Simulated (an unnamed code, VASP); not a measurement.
# CsCaBr3: results and run times by method

The system is a crystal of composition CsCaBr3. A relaxation of cell and atoms at the r²SCAN+rVV10 level (10 atoms, 4×4×4 k mesh) took 2.2 min in the unnamed code, on 4 threads of an Arm Neoverse V2.

Starting cell: 10 atoms, space group R-3, edges of 8.883 Å, angles of 51.5°, 39.59 Å³ per atom. Relaxation of cell and atoms, run with the unnamed code. Further output: fields on a grid. Settings: plane waves to 500 eV with PAW; a 4×4×4 k mesh; no spin polarisation. r²SCAN+rVV10 took 2.2 min on 4 threads of an Arm Neoverse V2. Result: relaxed volume 39.15 Å³/atom, gap 5.01 eV.

The cell is the same as at the start above. Single point with forces and stress, run with VASP 6.6.1. Settings: plane waves to 500 eV with PAW (Br, Ca_sv, Cs_sv); a 4×4×4 k mesh; no spin polarisation; PBEsol, with 1 MPI rank on an AMD EPYC (Zen 5). Result: gap 4.57 eV, pressure 0.1 GPa, largest force 0.010 eV/Å.

The r²SCAN+rVV10 run was launched with `dft run input.yaml --threads 4 --pin off --max-ram 4608MiB --backend cpu --events-out ev --progress --plain --runs-dir out`.

Each time is the wall time of a single run on a shared host, where other jobs can slow it. The times of the unnamed code are those of a development build of December 2026. Gaps are read on the k mesh, which can miss the band edges. Results belong to these settings; their convergence is not shown here.
